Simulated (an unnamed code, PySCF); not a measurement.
# The cost of calculations on Si2NH4I3

Si2NH4I3 has 10 atoms, and is taken here as neutral and with spin multiplicity 1.

Neighbour distances: Si–I 2.44 to 2.45 Å, Si–N 1.71 to 1.76 Å, Si–H 1.49 Å, N–H 1.02 Å. Single points, computed with the unnamed code. Settings: def2-TZVPP; core potential. Hardware for each run: 8 threads of an Intel Xeon 6975P-C (Granite Rapids).

| Method | Energy (hartree) | Dipole (D) | Wall time | Notes |
| --- | --- | --- | --- | --- |
| LDA | −1525.47327 | 1.66 | 1.3 s | also forces |
| PBE-D4 | −1529.10466 | 1.59 | 1.7 s | also forces |
| B97M-V | −1529.29007 | 1.45 | 5.3 s | also forces |
| r²SCAN-D4 | −1529.76722 | 1.67 | 2.9 s | also forces |
| B3LYP-D4 | −1529.84504 | 1.65 | 4.0 s | also forces |
| PBE0-D4 | −1529.24346 | 1.65 | 4.0 s | also forces |
| ωB97M-V | −1529.38318 | 1.68 | 7.6 s | also forces |
| B2PLYP | −1528.70830 | – | 5.3 s |  |
| MP2 | −1526.80147 | – | 4.2 s |  |
| CCSD(T) | −1526.78678 | – | 4.6 min |  |

On like hardware and at like settings, r²SCAN-D4 took about 1.7 times as long as PBE-D4, and ωB97M-V about 4.4 times. No ratio to PBE-D4 is drawn for B2PLYP, MP2 or CCSD(T), since the runs differ in settings.

Another geometry was used too. Neighbour distances: Si–I 2.43 to 2.44 Å, Si–N 1.70 to 1.74 Å, Si–H 1.48 to 1.49 Å, N–H 1.01 Å. Single points, run with PySCF 2.14.0. Settings: density fitting; core potential. Each one ran with 2 threads of an Intel Xeon 6975P-C (Granite Rapids).

| Method | Basis | Energy (hartree) | Correlation energy (hartree) | HOMO–LUMO gap (eV) | Dipole (D) | Notes |
| --- | --- | --- | --- | --- | --- | --- |
| PBE-D4 | def2-TZVPP (321 functions) | −1529.10422 | – | 3.71 | 1.54 |  |
| r²SCAN-D4 | def2-TZVPP (321 functions) | −1529.76747 | – | 4.21 | 1.62 |  |
| B3LYP-D4 | def2-TZVPP (321 functions) | −1529.84520 | – | 5.13 | 1.61 |  |
| PBE-QIDH | def2-TZVPP (321 functions) | −1528.59985 | – | – | – | 23 frozen orbitals |
| MP2 | def2-TZVPP (321 functions) | −1526.80196 | −1.94478 | – | – | 23 frozen orbitals |
| CCSD(T) | def2-SVP (148 functions) | −1525.33202 | −0.78593 | – | – | 23 frozen orbitals |

The CCSD(T)/def2-SVP run was launched with `python input.py`.

Times are wall-clock times, each measured once on a shared host, where other jobs can slow it. The times of the unnamed code are those of a development build of December 2026. Unless noted, its times include a search for a lower state from other starts. The results hold for the settings shown, and need not be converged.
